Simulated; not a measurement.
# How long does r²SCAN50 take for WNH3SO2?

WNH3SO2 has 8 atoms, and is taken here with a charge of −1 and with spin multiplicity 2. A run at the r²SCAN50/x2c-TZVPPall level (274 basis functions) took 86 s, on 4 threads of an Arm Neoverse V2. Every run below took under five minutes.

Neighbour distances include: W–S 2.14 Å, W–O 1.70 to 1.89 Å, W–N 1.93 Å, O–H 0.96 Å. Single points with forces, run with an electronic-structure code. Hardware for each run: 4 threads of an Arm Neoverse V2.

| Method | Basis | Energy (hartree) | Wall time | Notes |
| --- | --- | --- | --- | --- |
| PBEsol | def2-SVP (107 functions) | −670.40523 | 6.5 s | restricted open-shell; core potential |
| r²SCAN50 | x2c-TZVPPall (274 functions) | −16751.76233 | 86 s | unrestricted; scalar-relativistic |

No ratio is drawn from the two times, since the runs differ in settings.

The r²SCAN50/x2c-TZVPPall run was launched with `dft run in.yaml --threads 4 --pin off --events-out ev --progress --plain --max-ram 10444MiB`.

Each time is the wall time of a single run on a shared host, where other jobs can slow it. The program was a development build of December 2026, and later builds may differ in speed. Unless noted, its times include a search for a lower state from other starts. The results hold for the settings shown, and need not be converged.
